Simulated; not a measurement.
# What r²SCAN and CCSD(T) cost for C4H6BrN

C4H6BrN (SMILES CC(Br)CC#N) has 12 atoms, and is taken here as neutral and with spin multiplicity 1. A run at the CCSD(T)/def2-SVP level (132 basis functions) finished in 40 s, on 2 threads of an Intel Xeon at 2.7 GHz. Every run below took under a minute.

Neighbour distances: C–Br 1.98 Å, C–N 1.17 Å, C–C 1.46 to 1.54 Å, C–H 1.11 Å. Single points, computed with an electronic-structure code. Each run used 2 threads of an Intel Xeon at 2.7 GHz.

| Method | Basis | Energy (hartree) | Correlation energy (hartree) | Wall time | Notes |
| --- | --- | --- | --- | --- | --- |
| MP2 | def2-TZVPP (287 functions) | −2783.03861 | −1.13546 | 19 s | 14 frozen orbitals |
| CCSD(T) | def2-SVP (132 functions) | −2782.36463 | −1.01318 | 40 s | 14 frozen orbitals |

No cost ratio is given, since the runs differ in settings.

Another geometry was used too. Neighbour distances: C–Br 1.98 Å, C–N 1.14 Å, C–C 1.44 to 1.53 Å, C–H 1.09 Å. Single point, computed with an electronic-structure code. Settings: def2-SVP (132 functions); no search from other starts. r²SCAN-D4 took 3.6 s on 2 threads of an Intel Xeon at 2.7 GHz. Result: energy −2784.32912 hartree, HOMO–LUMO gap 5.76 eV.

The CCSD(T)/def2-SVP run was launched with `dft run input.yaml --threads 2 --pin off --max-ram 5220MiB --events-out events.jsonl --progress --plain --runs-dir runs`.

Times are wall-clock times, each measured once on a shared host, where other jobs can slow it. The times of the program are those of a development build of December 2026. Unless noted, its times include a search for a lower state from other starts. The results hold for the settings shown, and need not be converged.
